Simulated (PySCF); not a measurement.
# C8H15O: results and run times by method

C8H15O (SMILES CC(C)=CCCC(C)[O-]) has 24 atoms, and is taken here with a charge of −1 and with spin multiplicity 1. An NMR calculation at the PBE0/pcSseg-1 level (228 basis functions) finished in 41 s in PySCF, on 1 thread of an Arm Neoverse V1.

Neighbour distances: C–O 1.34 Å, C–C 1.35 to 1.56 Å, C–H 1.10 to 1.14 Å. NMR calculation, run with PySCF 2.14.0 (with in-house routines). Settings: pcSseg-1 (228 functions); density fitting. PBE0 took 41 s on 1 thread of an Arm Neoverse V1. Result: mean C shielding 120.3 ppm, mean H shielding 29.17 ppm, HOMO–LUMO gap 4.31 eV.

The geometry is the same as above. Single point, run with PySCF 2.14.0 (with in-house routines). Settings: ma-def2-SVP (237 functions); density fitting; continuum solvent, tetrahydrofuran. ωB97X-D3(BJ) took 25 s on 1 thread of an Arm Neoverse V1. Result: energy −389.10640 hartree, HOMO–LUMO gap 8.93 eV.

Times are wall-clock times, each measured once on a shared host, where other jobs can slow it. The results hold for the settings shown, and need not be converged.
